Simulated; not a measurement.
# The cost of calculations on C3H6O4S

C3H6O4S (SMILES O=S(=O)(O)OC1CC1) has 14 atoms, and is taken here as neutral and with spin multiplicity 1. A run at the r²SCAN-D4/def2-SVP level (146 basis functions) took 2.3 s, on 4 threads of an Arm Neoverse V1. Every run below took under ten seconds.

Neighbour distances include: S–O 1.41 to 1.59 Å, C–O 1.41 Å, C–C 1.49 to 1.50 Å, O–H 0.96 Å. Single points, run with an electronic-structure code. Each one ran with 4 threads of an Arm Neoverse V1.
- r²SCAN-D4 (def2-SVP, 146 functions; no search from other starts): 2.3 s; energy −816.22112 hartree
- HF (STO-3G, 50 functions): 0.22 s; energy −803.75739 hartree

No cost ratio is given, since the runs differ in settings.

The r²SCAN-D4/def2-SVP run was launched with `dft run input.yaml --threads 4 --pin off --max-ram 7830MiB --events-out events.jsonl --progress --plain --runs-dir runs`.

Times are wall-clock times, each measured once on a shared host, where other jobs can slow it. The program was a development build of December 2026, and later builds may differ in speed. Unless noted, its times include a search for a lower state from other starts. The results hold for the settings shown, and need not be converged.
